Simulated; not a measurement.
# The cost of calculations on RbTmS2

The system is a periodic cell of composition RbTmS2. A run at the r²SCAN level (4 atoms, 4×4×4 k mesh) finished in 28 s, on 4 threads of an Arm Neoverse N1. Every run below took under a minute.

Cell: 4 atoms, edges of 7.898, 7.889 and 7.889 Å, angles of 29.8°, 29.6° and 29.6°, 26.64 Å³ per atom. Single points with forces, stress, DOS, populations and fields on a grid, run with an electronic-structure code. Settings: a 4×4×4 k mesh; no spin polarisation. Each run used 4 threads of an Arm Neoverse N1.
- PBE (plane waves to 420 eV with PAW): 7.0 s; no gap, pressure 1.1 GPa, largest force 0.032 eV/Å
- r²SCAN (plane waves to 500 eV with PAW): 28 s; no gap, pressure 0.3 GPa, largest force 0.081 eV/Å

No ratio is drawn from the two times, since the runs differ in settings.

The r²SCAN run was launched with `dft run input.yaml --threads 4 --pin off --max-ram 6144MiB --backend cpu --events-out ev --progress --plain --runs-dir out`.

Each time is the wall time of a single run on a shared host, where other jobs can slow it. The program was a development build of December 2026, and later builds may differ in speed. The 4×4×4 mesh is coarse, and a denser one would cost more. The results hold for the settings shown, and need not be converged.
